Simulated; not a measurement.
# How long does CCSD(T) take for CH8GaNSi?

CH8GaNSi (SMILES [SiH3]C[NH][GaH2]) has 12 atoms, and is taken here as neutral and with spin multiplicity 1. A run at the CCSD(T)/def2-TZVPP level (264 basis functions) took 3.2 min, on 4 threads of an Arm Neoverse V2. Every run below took under five minutes.

Neighbour distances include: Ga–N 1.82 Å, Si–C 1.89 Å, C–N 1.45 Å, Ga–H 1.56 Å. Single points, computed with an electronic-structure code. Hardware for each run: 4 threads of an Arm Neoverse V2.

| Method | Basis | Energy (hartree) | Correlation energy (hartree) | HOMO–LUMO gap (eV) | Dipole (D) | Wall time | Notes |
| --- | --- | --- | --- | --- | --- | --- | --- |
| LDA | def2-TZVPP (264 functions) | −2306.99222 | – | 3.74 | – | 1.3 s |  |
| revPBE-D4 | def2-TZVPP (264 functions) | −2311.84595 | – | 3.85 | – | 2.1 s |  |
| B97M-V | def2-TZVPP (264 functions) | −2311.60372 | – | 4.15 | – | 9.0 s |  |
| r²SCAN-D4 | def2-TZVPP (264 functions) | −2311.95819 | – | 4.26 | 0.79 | 4.8 s | also forces |
| HF | def2-TZVPD (243 functions) | −2309.19216 | – | – | 0.58 | 1.6 s | density fitting; also forces |
| CAM-B3LYP-D4 | def2-TZVPP (264 functions) | −2312.13692 | – | 7.95 | – | 3.9 s |  |
| HSE06-D4 | def2-TZVPP (264 functions) | −2311.55146 | – | 4.96 | – | 3.7 s |  |
| PBE0-D4 | def2-TZVPP (264 functions) | −2311.56522 | – | 5.72 | – | 3.4 s |  |
| B2PLYP | def2-TZVPP (264 functions) | −2311.47939 | – | – | – | 6.0 s | 16 frozen orbitals |
| MP2 | def2-QZVPP (513 functions) | −2310.28562 | −1.03754 | – | – | 25 s | 16 frozen orbitals |
| RPA@PBE | def2-TZVPP (264 functions) | −2310.40432 | −1.28209 | – | – | 5.5 s | 16 frozen orbitals |
| CCSD(T) | def2-TZVPP (264 functions) | −2310.02111 | −0.82770 | – | – | 3.2 min | 16 frozen orbitals |

With matching settings and hardware, B2PLYP/def2-TZVPP took about 4.6 times as long as LDA/def2-TZVPP, RPA@PBE/def2-TZVPP about 4.2 times and CCSD(T)/def2-TZVPP about 150 times. No ratio to LDA/def2-TZVPP is drawn for r²SCAN-D4/def2-TZVPP or MP2/def2-QZVPP, since the runs differ in settings.

The CCSD(T)/def2-TZVPP run was launched with `dft run in.yaml --threads 4 --pin off --events-out ev --progress --plain --max-ram 10444MiB`.

Each time is the wall time of a single run on a host shared with other jobs, which makes it rough. The program was a development build of December 2026, and later builds may differ in speed. Unless noted, its times include a search for a lower state from other starts. Results belong to these settings; their convergence is not shown here.
